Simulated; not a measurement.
# C22H12F6N4 at 2 levels of theory: results, times and hardware

C22H12F6N4 has 44 atoms, and is taken here with a charge of −1 and with spin multiplicity 2. A run at the PBE0-D4/def2-TZVP level (1064 basis functions) finished in 14 s, on one NVIDIA H100 GPU and 2 threads of an AMD EPYC 7R13 (Zen 3). Every run below took under a minute.

Neighbour distances: C–F 1.35 to 1.36 Å, C–N 1.33 to 1.35 Å, C–C 1.40 to 1.52 Å, C–H 1.10 Å. Single points, computed with an electronic-structure code. Settings: def2-TZVP (1064 functions); unrestricted; no search from other starts; density fitting. Hardware for each run: one NVIDIA H100 GPU and 2 threads of an AMD EPYC 7R13 (Zen 3).
- PBE-D4 (started from an earlier run): 11 s; energy −1662.59680 hartree
- PBE0-D4: 14 s; energy −1662.62296 hartree

No ratio is drawn from the two times, since the runs differ in settings.

The PBE0-D4 run was launched with `dft run in.yaml --threads 2 --pin off --events-out ev --progress --plain --max-ram 32768MiB --backend cuda --devices 0, --max-vram 18GiB`.

Times are wall-clock times, each measured once on a host shared with other jobs, which makes it rough. Other jobs may have used the GPU too. The times of the program are those of a development build of December 2026. Results belong to these settings; their convergence is not shown here.
